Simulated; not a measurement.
# SnI4: results and run times by method

SnI4 has 5 atoms, and is taken here as neutral and with spin multiplicity 1. A run at the CCSD(T)/def2-SVP level (130 basis functions) finished in 26 s, on 4 threads of an Intel Xeon Platinum 8488C (Sapphire Rapids), building on an earlier run. Every run below took under a minute.

Neighbour distances: I–I 2.76 to 3.24 Å, Sn–I 2.74 to 3.10 Å. Single points, computed with an electronic-structure code. Settings: no search from other starts; core potential; started from an earlier run. Each run used 4 threads of an Intel Xeon Platinum 8488C (Sapphire Rapids).

| Method | Basis | Energy (hartree) | Correlation energy (hartree) | HOMO–LUMO gap (eV) | Dipole (D) | Wall time | Notes |
| --- | --- | --- | --- | --- | --- | --- | --- |
| PBE-D4 | def2-TZVP (250 functions) | −1405.26247 | – | 1.98 | 2.09 | 2.5 s | also forces |
| r²SCAN-D4 | def2-TZVP (250 functions) | −1405.83866 | – | 2.24 | – | 3.9 s |  |
| HF | def2-TZVP (250 functions) | −1400.12643 | – | 8.42 | – | 5.5 s |  |
| HSE06-D4 | def2-TZVP (250 functions) | −1405.35330 | – | 2.86 | – | 5.5 s |  |
| PBE0-D4 | def2-TZVP (250 functions) | −1405.35949 | – | 3.58 | – | 5.5 s |  |
| r²SCAN0-D4 | def2-TZVP (250 functions) | −1405.70300 | – | 3.72 | – | 6.5 s |  |
| MP2 | def2-TZVP (250 functions) | −1402.42958 | −2.30311 | – | – | 7.5 s | 20 frozen orbitals |
| CCSD(T) | def2-SVP (130 functions) | −1400.69859 | −0.62278 | – | – | 26 s | 20 frozen orbitals |

No ratio to PBE-D4/def2-TZVP is drawn for the higher levels, since the runs differ in settings.

The CCSD(T)/def2-SVP run was launched with `dft run in.yaml --threads 4 --pin off --events-out ev --progress --plain --max-ram 4787MiB`.

Each time is the wall time of a single run on a shared host, where other jobs can slow it. The times of the program are those of a development build of December 2026. Results belong to these settings; their convergence is not shown here.
